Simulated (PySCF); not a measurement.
# The cost of calculations on C2H6Pr

C2H6Pr has 9 atoms, and is taken here with a charge of +2 and with spin multiplicity 1. A run at the B3LYP level (88 basis functions) finished in 5.1 s in PySCF, on 2 threads of an Intel Xeon Platinum 8488C (Sapphire Rapids), building on an earlier run. Every run below took under ten seconds.

Neighbour distances: Pr–C 2.18 Å, Pr–H 2.70 to 2.82 Å, C–H 1.11 to 1.12 Å. Single points with forces, run with PySCF 2.14.0. Settings: Pr lcecp-2-SVP with ECP47, C def2-SVP, H def2-SVP (88 functions); density fitting; one f electron in the core, outside the multiplicity; started from an earlier run. Each one ran with 2 threads of an Intel Xeon Platinum 8488C (Sapphire Rapids).
- BLYP: 5.8 s; energy −118.20058 hartree, HOMO–LUMO gap 2.61 eV
- B3LYP: 5.1 s; energy −118.29420 hartree, HOMO–LUMO gap 4.21 eV

No cost ratio is given, because of a start from an earlier run.

The B3LYP run was launched with `OMP_NUM_THREADS=2 python run.py`.

Times are wall-clock times, each measured once on a shared host, where other jobs can slow it. The results hold for the settings shown, and need not be converged.
